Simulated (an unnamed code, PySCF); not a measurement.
Timings for C3H9ClGe: PBE, CCSD(T) and more

C3H9ClGe (SMILES [CH3][Ge]([CH3])([CH3])[Cl]) has 14 atoms, and is taken here as neutral and with spin multiplicity 1. A run at the CCSD(T)/def2-TZVPP level (309 basis functions) took 6.5 s in the unnamed code, on one NVIDIA H100 GPU and 2 threads of an AMD EPYC 7R13 (Zen 3).

Neighbour distances: Ge–Cl 2.18 Å, Ge–C 1.95 Å, C–H 1.09 Å. Single points, computed with the unnamed code. Each run used one NVIDIA H100 GPU and 2 threads of an AMD EPYC 7R13 (Zen 3).

Method      Basis                       Energy (hartree)  Correlation energy (hartree)  HOMO–LUMO gap (eV)  Dipole (D)  Wall time  Notes
LDA         def2-TZVPP (309 functions)  −2651.27077       –                             6.61                –           2.5 s
revPBE-D4   def2-TZVPP (309 functions)  −2656.82254       –                             6.79                –           2.8 s
B97M-V      def2-TZVPP (309 functions)  −2656.57566       –                             7.35                –           3.7 s
r²SCAN-D4   def2-TZVPP (309 functions)  −2656.96590       –                             7.43                2.82        3.5 s      also forces
HSE06-D4    def2-TZVPP (309 functions)  −2656.50827       –                             8.15                –           3.5 s
PBE0-D4     def2-TZVPP (309 functions)  −2656.52405       –                             8.91                –           2.7 s
r²SCANh-D4  def2-TZVPP (309 functions)  −2656.95389       –                             8.26                –           2.7 s
B2PLYP      def2-TZVPP (309 functions)  −2656.46075       –                             –                   –           3.3 s      17 frozen orbitals
MP2         def2-QZVPP (600 functions)  −2655.21136       −1.30279                      –                   –           8.0 s      17 frozen orbitals
RPA@PBE     def2-TZVPP (309 functions)  −2655.41141       −1.62769                      –                   –           4.9 s      17 frozen orbitals
CCSD(T)     def2-TZVPP (309 functions)  −2654.93087       −1.08213                      –                   –           6.5 s      17 frozen orbitals

No ratio to LDA/def2-TZVPP is drawn for the higher levels, because of different settings or a GPU on a shared host.

Neighbour distances: Ge–Cl 2.18 Å, Ge–C 1.95 Å, C–H 1.09 Å. Single points, computed with PySCF 2.14.0. Settings: density fitting. Hardware for each run: 2 threads of an Intel Xeon 6975P-C (Granite Rapids).

Method     Basis                       Energy (hartree)  Correlation energy (hartree)  HOMO–LUMO gap (eV)  Dipole (D)  Notes
PBE-D4     def2-TZVPP (309 functions)  −2656.40520       –                             6.76                2.72
r²SCAN-D4  def2-TZVPP (309 functions)  −2656.96604       –                             7.43                2.82
ωB97M-V    def2-TZVPP (309 functions)  −2656.86012       –                             12.51               2.78
B2PLYP     def2-TZVPP (309 functions)  −2656.46075       –                             –                   –           17 frozen orbitals
MP2        def2-TZVPP (309 functions)  −2654.83522       −0.98657                      –                   –           17 frozen orbitals
CCSD(T)    def2-SVP (137 functions)    −2654.17237       −0.88016                      –                   –           17 frozen orbitals

The CCSD(T)/def2-TZVPP run was launched with:
    dft run in.yaml --threads 2 --pin off --events-out ev --progress --plain --max-ram 22528MiB --backend cuda --devices 0, --max-vram 18GiB

Each time is the wall time of a single run on a host shared with other jobs, which makes it rough. Other jobs may have used the GPU too. The times of the unnamed code are those of a development build of December 2026. Unless noted, its times include a search for a lower state from other starts. The results hold for the settings shown, and need not be converged.
